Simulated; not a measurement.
# How long does r²SCAN take for C2H5NOSi?

C2H5NOSi (SMILES O=CN=C[SiH3]) has 10 atoms, and is taken here as neutral and with spin multiplicity 1. A geometry optimisation at the r²SCAN-D4/def2-SVP level (99 basis functions) took 59 s, on 2 threads of an Arm Neoverse V1. Every run below took under five minutes.

Neighbour distances at the start include: Si–C 1.87 Å, C–O 1.25 Å, C–N 1.34 to 1.37 Å, Si–H 1.48 to 1.53 Å. Geometry optimisations, run with an electronic-structure code.

| Method | Basis | Energy (hartree) | Dipole (D) | Wall time | Hardware |
| --- | --- | --- | --- | --- | --- |
| r²SCAN-D4 | def2-SVP (99 functions) | −498.25402 | 1.81 | 59 s | 2 threads, Arm Neoverse V1 |
| CAM-B3LYP-D4 | STO-3G (34 functions) | −492.43454 | 0.33 | 61 s | 1 thread, Intel Xeon Platinum 8175M (Skylake) |

No cost ratio is given, since the runs differ in hardware and settings.

The r²SCAN-D4/def2-SVP run was launched with `dft run input.yaml --threads 2 --pin off --max-ram 3072MiB --backend cpu --events-out ev --progress --plain --runs-dir out`.

Each time is the wall time of a single run on a shared host, where other jobs can slow it. The times of the program are those of a development build of December 2026. Unless noted, its times include a search for a lower state from other starts. The results hold for the settings shown, and need not be converged.
